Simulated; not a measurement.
# What PBE and PBE0 cost for Al6H

Al6H has 7 atoms, and is taken here as neutral and with spin multiplicity 2. A run at the PBE0-D4/def2-TZVP level (228 basis functions) took 17 s, on 4 threads of an Arm Neoverse V2, building on an earlier run. Every run below took under a minute.

Neighbour distances: Al–Al 2.49 to 2.72 Å, Al–H 1.59 Å. Single points, run with an electronic-structure code. Settings: def2-TZVP (228 functions); unrestricted; no search from other starts; started from an earlier run. Hardware for each run: 4 threads of an Arm Neoverse V2.
- BLYP-D4: 6.0 s; energy −1455.22283 hartree
- PBE-D4 (also forces): 7.5 s; energy −1454.41737 hartree, dipole 0.83 D
- r²SCAN-D4: 42 s; energy −1455.04087 hartree
- BHLYP-D4: 28 s; energy −1455.16874 hartree
- PBE0-D4: 17 s; energy −1454.52955 hartree

No ratio to PBE-D4 is drawn for r²SCAN-D4, BHLYP-D4 or PBE0-D4, since the runs differ in settings. ⟨S²⟩ of the unrestricted determinant reaches 0.91, against 0.75 for a pure spin state.

The PBE0-D4 run was launched with `dft run in.yaml --threads 4 --pin off --events-out ev --progress --plain --max-ram 4787MiB`.

Times are wall-clock times, each measured once on a shared host, where other jobs can slow it. The times of the program are those of a development build of December 2026. The results hold for the settings shown, and need not be converged.
